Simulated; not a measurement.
Timings for BSiH2F2: HF and r²SCAN

BSiH2F2 (SMILES [BH][SiH](F)F) has 6 atoms, and is taken here as neutral and with spin multiplicity 2. A run at the r²SCAN-D4/def2-SVP level (70 basis functions) took 2.4 s, on 2 threads of an Intel Xeon Platinum 8259CL (Cascade Lake). Every run below took under ten seconds.

Neighbour distances: Si–F 1.61 Å, B–Si 1.91 Å, Si–H 1.46 Å, B–H 1.15 Å. Single points, run with an electronic-structure code. Settings: unrestricted. Hardware for each run: 2 threads of an Intel Xeon Platinum 8259CL (Cascade Lake).

Method     Basis                    Energy (hartree)  Wall time  Notes
r²SCAN-D4  def2-SVP (70 functions)  −514.83285        2.4 s      no search from other starts
HF         STO-3G (26 functions)    −507.13799        0.30 s

No cost ratio is given, since the runs differ in settings.

The r²SCAN-D4/def2-SVP run was launched with:
    dft run input.yaml --threads 2 --pin off --max-ram 4350MiB --events-out events.jsonl --progress --plain --runs-dir runs

Times are wall-clock times, each measured once on a host shared with other jobs, which makes it rough. The times of the program are those of a development build of December 2026. Unless noted, its times include a search for a lower state from other starts. The results hold for the settings shown, and need not be converged.
